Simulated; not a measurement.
# Timings for AgO: PBE, HSE06 and more

The system is a crystal of composition AgO. A run at the HSE06 level (8 atoms, 4×4×4 k mesh) took 2.9 min, on one NVIDIA H100 GPU and 2 threads of an AMD EPYC 7R13 (Zen 3). Every run below took under five minutes.

Cell: 8 atoms, space group P2_1/c, edges of 5.786, 3.535 and 5.531 Å, angles of 90°, 106.9° and 90°, 13.53 Å³ per atom. Single points with forces, stress and bands on a path, computed with an electronic-structure code. Settings: no spin polarisation.

| Method | Basis | k mesh | Gap (eV) | Pressure (GPa) | Largest force (eV/Å) | Wall time | Hardware | Notes |
| --- | --- | --- | --- | --- | --- | --- | --- | --- |
| PBE | PAW, 420 eV | 6×8×6 | 0.11 | 4.8 | 0.177 | 16 s | 2 threads, AMD EPYC 7R13 (Zen 3) |  |
| r²SCAN | PAW, 500 eV | 6×8×6 | 0.20 | 0.0 | 0.006 | 35 s | 2 threads, AMD EPYC 7R13 (Zen 3) | also fields on a grid |
| HSE06 | PAW, 420 eV | 4×4×4 | 1.00 | −0.6 | 0.612 | 2.9 min | 1 × NVIDIA H100 + 2 threads, AMD EPYC 7R13 (Zen 3) |  |
| PBE0 | PAW, 420 eV | 4×4×4 | 1.69 | −0.8 | 0.664 | 56 s | 1 × NVIDIA H100 + 2 threads, AMD EPYC 7R13 (Zen 3) |  |

No ratio to PBE is drawn for r²SCAN, HSE06 or PBE0, since the runs differ in hardware or settings.

Starting cell: 8 atoms, space group P2_1/c, edges of 5.852, 3.467 and 5.484 Å, angles of 90°, 107.7° and 90°, 13.25 Å³ per atom. Relaxations of cell and atoms, run with an electronic-structure code. Settings: a 4×6×4 k mesh; no spin polarisation. Each run used 2 threads of an Intel Xeon Platinum 8259CL (Cascade Lake).

| Method | Basis | Relaxed volume (Å³/atom) | Gap (eV) | Wall time |
| --- | --- | --- | --- | --- |
| PBE | PAW (an earlier set), 420 eV | 15.09 | none | 4.2 min |
| r²SCAN | PAW (an earlier set), 500 eV | 13.52 | 0.29 | 2.4 min |

No ratio is drawn from the two times, since the runs differ in settings.

The r²SCAN (relaxation) run was launched with `dft run input.yaml --threads 2 --pin off --max-ram 5632MiB --backend cpu --events-out ev --progress --plain --runs-dir out`.

Times are wall-clock times, each measured once on a host shared with other jobs, which makes it rough. Other jobs may have used the GPU too. The times of the program are those of a development build of December 2026. Gaps are read on the k mesh, which can miss the band edges. The results hold for the settings shown, and need not be converged.
